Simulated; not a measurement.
How long does CCSD(T) take for C4H4BN3?

C4H4BN3 (SMILES Bc1nc(C#N)c[nH]1) has 12 atoms, and is taken here as neutral and with spin multiplicity 1. A run at the CCSD(T)/def2-SVP level (132 basis functions) finished in 29 s, on 2 threads of an Intel Xeon at 2.7 GHz. Every run below took under a minute.

Neighbour distances include: C–N 1.17 to 1.40 Å, C–C 1.41 to 1.43 Å, B–C 1.53 Å, N–H 1.02 Å. Single points, run with an electronic-structure code. Hardware for each run: 2 threads of an Intel Xeon at 2.7 GHz.

Method   Basis                       Energy (hartree)  Correlation energy (hartree)  Wall time  Notes
MP2      def2-TZVPP (304 functions)  −343.22863        −1.30389                      14 s       8 frozen orbitals
CCSD(T)  def2-SVP (132 functions)    −342.69154        −1.15153                      29 s       8 frozen orbitals

No cost ratio is given, since the runs differ in settings.

Another geometry was used too. Neighbour distances include: C–N 1.15 to 1.38 Å, C–C 1.39 to 1.41 Å, B–C 1.53 Å, N–H 1.01 Å. Single point, computed with an electronic-structure code. Settings: def2-SVP (132 functions); no search from other starts. r²SCAN-D4 took 2.7 s on 2 threads of an Intel Xeon at 2.7 GHz. Result: energy −343.45086 hartree, HOMO–LUMO gap 3.82 eV.

The CCSD(T)/def2-SVP run was launched with:
    dft run input.yaml --threads 2 --pin off --max-ram 5220MiB --events-out events.jsonl --progress --plain --runs-dir runs

Times are wall-clock times, each measured once on a shared host, where other jobs can slow it. The program was a development build of December 2026, and later builds may differ in speed. Unless noted, its times include a search for a lower state from other starts. Results belong to these settings; their convergence is not shown here.
